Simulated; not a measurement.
# The cost of calculations on C2H2FGaMg

C2H2FGaMg has 7 atoms, and is taken here as neutral and with spin multiplicity 1. A run at the r²SCAN-D4/def2-SVP level (102 basis functions) needed 2.0 s, on 2 threads of an Arm Neoverse V2. Every run below took under ten seconds.

Neighbour distances include: Ga–C 2.12 Å, Mg–F 1.74 Å, Mg–C 2.11 Å, C–C 1.34 Å. Single points, run with an electronic-structure code. Hardware for each run: 2 threads of an Arm Neoverse V2.
- r²SCAN-D4 (def2-SVP, 102 functions; no search from other starts): 2.0 s; energy −2301.60332 hartree
- HF (STO-3G, 44 functions): 1.2 s; energy −2271.88190 hartree

No ratio is drawn from the two times, since the runs differ in settings.

The r²SCAN-D4/def2-SVP run was launched with `dft run input.yaml --threads 2 --pin off --max-ram 4350MiB --events-out events.jsonl --progress --plain --runs-dir runs`.

Times are wall-clock times, each measured once on a host shared with other jobs, which makes it rough. The program was a development build of December 2026, and later builds may differ in speed. Unless noted, its times include a search for a lower state from other starts. The results hold for the settings shown, and need not be converged.
